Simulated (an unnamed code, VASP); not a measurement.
# What r²SCAN cost for MgZn3S4

The system is a crystal of composition MgZn3S4. A relaxation of cell and atoms at the r²SCAN+rVV10 level (8 atoms, 6×6×6 k mesh) finished in 19 s in the unnamed code, on 4 threads of an AMD EPYC 9R45 (Zen 5).

Starting cell: 8 atoms, space group I4/mmm, edges of 6.191 Å, angles of 131.7°, 131.7° and 70.8°, 16.22 Å³ per atom. Relaxation of cell and atoms, run with the unnamed code. Further output: fields on a grid. Settings: plane waves to 500 eV with PAW; a 6×6×6 k mesh; no spin polarisation. r²SCAN+rVV10 took 19 s on 4 threads of an AMD EPYC 9R45 (Zen 5). Result: relaxed volume 16.41 Å³/atom, gap 0.19 eV.

The cell is the same as at the start above. Single point with forces, stress and fields on a grid, run with VASP 6.6.1. Settings: plane waves to 600 eV with PAW (Mg, S, Zn); a 6×6×6 k mesh; no spin polarisation; PBEsol. Result: no gap, pressure 0.1 GPa, largest force 0.018 eV/Å.

The r²SCAN+rVV10 run was launched with `dft run input.yaml --threads 4 --pin off --max-ram 4608MiB --backend cpu --events-out ev --progress --plain --runs-dir out`.

Times are wall-clock times, each measured once on a host shared with other jobs, which makes it rough. The unnamed code was a development build of December 2026, and later builds may differ in speed. Gaps are read on the k mesh, which can miss the band edges. The results hold for the settings shown, and need not be converged.
